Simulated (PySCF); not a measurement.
# What M06-L and TPSSh cost for C3H3O2Pb

C3H3O2Pb has 9 atoms, and is taken here with a charge of +1 and with spin multiplicity 1. A run at the TPSSh level (111 basis functions) finished in 8.3 s in PySCF, on 2 threads of an Intel Xeon 6975P-C (Granite Rapids), building on an earlier run. Every run below took under ten seconds.

Neighbour distances: Pb–O 2.20 Å, C–O 1.28 Å, C–C 1.40 Å, C–H 1.09 to 1.10 Å. Single points with forces, computed with PySCF 2.14.0. Settings: Pb def2-SVP with ECP60, O def2-SVP, C def2-SVP, H def2-SVP (111 functions); density fitting; started from an earlier run. Hardware for each run: 2 threads of an Intel Xeon 6975P-C (Granite Rapids).
- M06-L: 9.1 s; energy −459.13779 hartree, HOMO–LUMO gap 3.01 eV
- TPSSh: 8.3 s; energy −458.99151 hartree, HOMO–LUMO gap 3.41 eV

No cost ratio is given, because of a start from an earlier run.

The TPSSh run was launched with `OMP_NUM_THREADS=2 python run.py`.

Each time is the wall time of a single run on a host shared with other jobs, which makes it rough. The results hold for the settings shown, and need not be converged.
